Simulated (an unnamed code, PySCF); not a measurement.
CH9BN2Si: results and run times by method

CH9BN2Si (SMILES BN[SiH](C)N) has 14 atoms, and is taken here as neutral and with spin multiplicity 1.

Neighbour distances include: Si–N 1.73 to 1.76 Å, Si–C 1.87 Å, B–N 1.40 Å, Si–H 1.49 Å. NMR calculations, computed with PySCF 2.14.0 (with in-house routines). Settings: pcSseg-1 (137 functions); density fitting. Each one ran with 1 thread of an Arm Neoverse V2.

Method     Mean C shielding (ppm)  Mean H shielding (ppm)  HOMO–LUMO gap (eV)  Wall time
KT2        182.9                   28.78                   5.34                14 s
PBE        180.0                   28.75                   5.24                14 s
B3LYP      178.9                   29.05                   7.18                9.6 s
CAM-B3LYP  181.9                   28.99                   10.17               13 s
PBE0       184.0                   28.87                   7.65                10 s

With matching settings and hardware, PBE0 took about 0.72 times as long as PBE. A ratio under one can come from fewer iterations or a quieter host.

Another geometry was used too. Neighbour distances include: Si–N 1.73 to 1.77 Å, Si–C 1.88 Å, B–N 1.40 Å, Si–H 1.49 Å. Single points, computed with the unnamed code. Each run used 2 threads of an Intel Xeon at 2.7 GHz.

Method   Basis                       Energy (hartree)  Correlation energy (hartree)  Notes
MP2      def2-TZVPP (292 functions)  −466.65132        −0.83287                      9 frozen orbitals
CCSD(T)  def2-SVP (119 functions)    −466.25683        −0.75166                      9 frozen orbitals

Another geometry was used too. Neighbour distances include: Si–N 1.73 to 1.75 Å, Si–C 1.90 Å, B–N 1.39 Å, Si–H 1.47 Å. Single point, computed with the unnamed code. Settings: def2-SVP (119 functions); no search from other starts. r²SCAN-D4 result: energy −467.10050 hartree.

The CCSD(T)/def2-SVP run was launched with:
    dft run input.yaml --threads 2 --pin off --max-ram 4350MiB --events-out events.jsonl --progress --plain --runs-dir runs

Times are wall-clock times, each measured once on a shared host, where other jobs can slow it. Results belong to these settings; their convergence is not shown here.
